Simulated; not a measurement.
# The cost of calculations on MgAg

The system is a crystal of composition MgAg. A run at the r²SCAN level (4 atoms, 10×10×6 k mesh) took 30 s, on 1 thread of an Arm Neoverse V1. Every run below took under five minutes.

Starting cell: 4 atoms, space group P4/nmm, edges of 3.570, 3.570 and 6.008 Å, angles of 90°, 19.15 Å³ per atom. Relaxation of cell and atoms, computed with an electronic-structure code. Settings: plane waves to 420 eV with PAW; a 10×10×6 k mesh; no spin polarisation. PBE took 77 s on 1 thread of an Arm Neoverse V1. Result: relaxed volume 19.14 Å³/atom, no gap.

Another cell: 4 atoms, space group P4/nmm, edges of 3.513, 3.513 and 6.204 Å, angles of 90°, 19.14 Å³ per atom. Single point with forces and stress, run with an electronic-structure code. Settings: plane waves to 500 eV with PAW; a 10×10×6 k mesh; no spin polarisation. r²SCAN took 30 s on 1 thread of an Arm Neoverse V1. Result: no gap, pressure −1.8 GPa, largest force 0.089 eV/Å.

The r²SCAN run was launched with `dft run input.yaml --threads 1 --pin off --max-ram 2560MiB --backend cpu --events-out ev --progress --plain --runs-dir out`.

Times are wall-clock times, each measured once on a host shared with other jobs, which makes it rough. The times of the program are those of a development build of December 2026. Results belong to these settings; their convergence is not shown here.
